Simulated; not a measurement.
# La2PI2: results and run times by method

The system is a crystal of composition La2PI2. A relaxation of cell and atoms at the r²SCAN level (5 atoms, 9×9×4 k mesh) took 43 s, on 8 threads of an Arm Neoverse V1.

Starting cell: 5 atoms, space group P-3m1, edges of 4.355, 4.355 and 11.109 Å, angles of 90°, 90° and 120°, 36.49 Å³ per atom. Relaxations of cell and atoms, run with an electronic-structure code. Further output: fields on a grid. Settings: a 9×9×4 k mesh; no spin polarisation.
- PBE (plane waves to 420 eV with PAW): 32 s on 8 threads of an Arm Neoverse V2; relaxed volume 38.37 Å³/atom, no gap
- PBEsol (plane waves to 420 eV with PAW): 20 s on 8 threads of an Arm Neoverse V2; relaxed volume 34.67 Å³/atom, no gap
- r²SCAN (plane waves to 500 eV with PAW): 43 s on 8 threads of an Arm Neoverse V1; relaxed volume 36.69 Å³/atom, no gap

No ratio to PBE is drawn for r²SCAN, since the runs differ in hardware and settings.

The r²SCAN run was launched with `dft run input.yaml --threads 8 --pin off --max-ram 14336MiB --backend cpu --events-out ev --progress --plain --runs-dir out`.

Each time is the wall time of a single run on a host shared with other jobs, which makes it rough. The times of the program are those of a development build of December 2026. Results belong to these settings; their convergence is not shown here.
